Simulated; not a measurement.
# The cost of calculations on ScSi15C15

The system is a supercell of composition ScSi15C15 with a charge of −1 per cell. A run at the HSE06 level (31 atoms, 1×1×1 shifted k mesh) finished in 33 s, on 8 threads of an Arm Neoverse V2, building on an earlier run. Every run below took under a minute.

Cell: 31 atoms, edges of 6.188, 6.188 and 10.129 Å, angles of 90°, 90° and 120°, 10.83 Å³ per atom. Single points with forces, computed with an electronic-structure code. Settings: a 1×1×1 shifted k mesh; spin-polarised; total moment held. Each one ran with 8 threads of an Arm Neoverse V2.

| Method | Basis | Gap (eV) | Largest force (eV/Å) | Net moment (μB) | Wall time | Notes |
| --- | --- | --- | --- | --- | --- | --- |
| PBE | PAW (an earlier set), 550 eV | 0.26 | 0.017 | 2.00 | 4.6 s |  |
| r²SCAN | PAW (an earlier set), 500 eV | 0.63 | 0.186 | 2.00 | 8.5 s |  |
| HSE06 | PAW (an earlier set), 420 eV | – | 0.263 | – | 33 s | started from an earlier run; also populations, field gradients and analysis of states |

No ratio to PBE is drawn for r²SCAN or HSE06, since the runs differ in settings. At one k point in this cell, the results of HSE06 may be off.

The HSE06 run was launched with `dft run input.yaml --threads 8 --pin off --max-ram 19783MiB --backend cpu --events-out ev --progress --plain --runs-dir out`.

Times are wall-clock times, each measured once on a host shared with other jobs, which makes it rough. The program was a development build of December 2026, and later builds may differ in speed. With spin, its times can include a search for a lower state. Gaps lie between the cell's highest filled and lowest empty level on the k mesh. The 1×1×1 mesh is coarse, and a denser one would cost more. Results belong to these settings; their convergence is not shown here.
